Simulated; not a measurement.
# How long does CCSD(T) take for SiHSeOCl?

SiHSeOCl (SMILES O[Si](Cl)=[Se]) has 5 atoms, and is taken here as neutral and with spin multiplicity 1. A run at the CCSD(T)/def2-TZVP level (159 basis functions) finished in 47 s, on 2 threads of an Arm Neoverse V1. Every run below took under a minute.

Neighbour distances: Si–Se 2.06 Å, Si–Cl 2.06 Å, Si–O 1.64 Å, O–H 0.97 Å. Single points, run with an electronic-structure code. Each one ran with 2 threads of an Arm Neoverse V1.
- PBE0 (def2-TZVPD, 195 functions; also forces): 7.5 s; energy −3226.61990 hartree, HOMO–LUMO gap 5.50 eV, dipole 3.01 D
- CCSD(T) (def2-TZVP, 159 functions; 20 frozen orbitals): 47 s; energy −3224.75001 hartree, correlation energy −0.84714 hartree

No cost ratio is given, since the runs differ in settings.

Another geometry was used too. Neighbour distances: Si–Se 2.09 Å, Si–Cl 2.01 Å, Si–O 1.60 Å, O–H 0.96 Å. Single point, computed with an electronic-structure code. Settings: def2-SVP (87 functions); no search from other starts. r²SCAN-D4 took 1.6 s on 2 threads of an Arm Neoverse V1. Result: energy −3226.50302 hartree.

The CCSD(T)/def2-TZVP run was launched with `dft run input.yaml --threads 2 --pin off --max-ram 4350MiB --events-out events.jsonl --progress --plain --runs-dir runs`.

Times are wall-clock times, each measured once on a host shared with other jobs, which makes it rough. The times of the program are those of a development build of December 2026. Unless noted, its times include a search for a lower state from other starts. Results belong to these settings; their convergence is not shown here.
